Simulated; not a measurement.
CH3BSSi at 6 levels of theory: results, times and hardware

CH3BSSi has 7 atoms, and is taken here as neutral and with spin multiplicity 1. A run at the CCSD(T)/def2-TZVPP level (188 basis functions) finished in 27 s, on 2 threads of an Intel Xeon Platinum 8488C (Sapphire Rapids). Every run below took under a minute.

Neighbour distances include: Si–S 2.47 Å, B–S 1.78 Å, Si–C 2.01 Å, B–Si 2.27 Å. Single points, run with an electronic-structure code. Settings: def2-TZVPP (188 functions). Each one ran with 2 threads of an Intel Xeon Platinum 8488C (Sapphire Rapids).

Method     Energy (hartree)  Correlation energy (hartree)  HOMO–LUMO gap (eV)  Wall time  Notes
PBE-D4     −751.99400        –                             –                   1.5 s
r²SCAN-D4  −752.30060        –                             –                   2.7 s
B3LYP-D4   −752.44694        –                             –                   1.9 s
PBE0-D4    −752.05533        –                             4.04                2.0 s
ωB97M-V    −752.32492        –                             –                   5.5 s
CCSD(T)    −751.31729        −0.62464                      –                   27 s       12 frozen orbitals

With matching settings and hardware, r²SCAN-D4 took about 1.8 times as long as PBE-D4, ωB97M-V about 3.7 times and CCSD(T) about 18 times.

The CCSD(T) run was launched with:
    dft run in.yaml --threads 2 --pin off --events-out ev --progress --plain --max-ram 4352MiB

Each time is the wall time of a single run on a shared host, where other jobs can slow it. The times of the program are those of a development build of December 2026. Unless noted, its times include a search for a lower state from other starts. The results hold for the settings shown, and need not be converged.
